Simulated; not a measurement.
# How long does CCSD(T) take for ZnGeH4SO?

ZnGeH4SO (SMILES [OH][GeH2][Zn][SH]) has 8 atoms, and is taken here as neutral and with spin multiplicity 1. A run at the CCSD(T)/def2-TZVPP level (241 basis functions) finished in 63 s, on 4 threads of an Intel Xeon 6975P-C (Granite Rapids). Every run below took under five minutes.

Neighbour distances include: Zn–Ge 2.41 Å, Zn–S 2.19 Å, Ge–O 1.80 Å, Ge–H 1.54 to 1.55 Å. Single points, computed with an electronic-structure code. Each one ran with 4 threads of an Intel Xeon 6975P-C (Granite Rapids).

| Method | Basis | Energy (hartree) | Correlation energy (hartree) | HOMO–LUMO gap (eV) | Dipole (D) | Wall time | Notes |
| --- | --- | --- | --- | --- | --- | --- | --- |
| LDA | def2-TZVPP (241 functions) | −4324.35050 | – | 3.99 | – | 1.3 s |  |
| BLYP-D4 | def2-TZVPP (241 functions) | −4332.46828 | – | 3.98 | – | 1.8 s |  |
| B97M-V | def2-TZVPP (241 functions) | −4331.46359 | – | 4.44 | – | 6.0 s |  |
| r²SCAN-D4 | def2-TZVPP (241 functions) | −4332.24767 | – | 4.56 | 0.62 | 3.8 s | also forces |
| HSE06-D4 | def2-TZVPP (241 functions) | −4331.59406 | – | 5.21 | – | 4.1 s |  |
| LC-ωPBE | def2-TZVPP (241 functions) | −4331.67211 | – | 10.42 | – | 2.8 s |  |
| PBE0-D4 | def2-TZVPP (241 functions) | −4331.60627 | – | 5.96 | – | 3.9 s |  |
| PBE-QIDH | def2-TZVPP (241 functions) | −4330.93120 | – | – | – | 6.0 s | 24 frozen orbitals |
| MP2 | def2-QZVPP (436 functions) | −4329.62224 | −1.51955 | – | – | 17 s | 24 frozen orbitals |
| RPA@PBE | def2-TZVPP (241 functions) | −4329.62693 | −1.71700 | – | – | 3.5 s | 24 frozen orbitals |
| CCSD(T) | def2-TZVPP (241 functions) | −4329.20792 | −1.20412 | – | – | 63 s | 24 frozen orbitals |

With matching settings and hardware, PBE-QIDH/def2-TZVPP took about 4.6 times as long as LDA/def2-TZVPP, RPA@PBE/def2-TZVPP about 2.7 times and CCSD(T)/def2-TZVPP about 48 times. No ratio to LDA/def2-TZVPP is drawn for r²SCAN-D4/def2-TZVPP or MP2/def2-QZVPP, since the runs differ in settings.

Each time is the wall time of a single run on a host shared with other jobs, which makes it rough. The program was a development build of December 2026, and later builds may differ in speed. Unless noted, its times include a search for a lower state from other starts. The results hold for the settings shown, and need not be converged.
